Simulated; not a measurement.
# Timings for Si2H3OCl3: PBE, PBE-QIDH and more

Si2H3OCl3 has 9 atoms, and is taken here with a charge of +1 and with spin multiplicity 2. A run at the PBE-QIDH/def2-TZVP level (234 basis functions) took 28 s, on 2 threads of an AMD EPYC 7R13 (Zen 3), building on an earlier run. Every run below took under a minute.

Neighbour distances: Si–Cl 2.05 to 2.06 Å, Si–O 1.64 to 1.69 Å, Si–H 1.50 Å. Single points, computed with an electronic-structure code. Settings: def2-TZVP (234 functions); unrestricted; no search from other starts. Each run used 2 threads of an AMD EPYC 7R13 (Zen 3).

| Method | Energy (hartree) | Wall time | Notes |
| --- | --- | --- | --- |
| PBE-D4 | −2035.64160 | 17 s | started from an earlier run |
| PBE0-D4 | −2035.78378 | 40 s |  |
| PBE-QIDH | −2035.31117 | 28 s | 26 frozen orbitals; started from an earlier run |

No ratio to PBE-D4 is drawn for PBE0-D4 or PBE-QIDH, because of different settings or a start from an earlier run.

The PBE-QIDH run was launched with `dft run in.yaml --threads 2 --pin off --events-out ev --progress --plain --max-ram 31744MiB --backend cpu`.

Times are wall-clock times, each measured once on a shared host, where other jobs can slow it. The times of the program are those of a development build of December 2026. The results hold for the settings shown, and need not be converged.
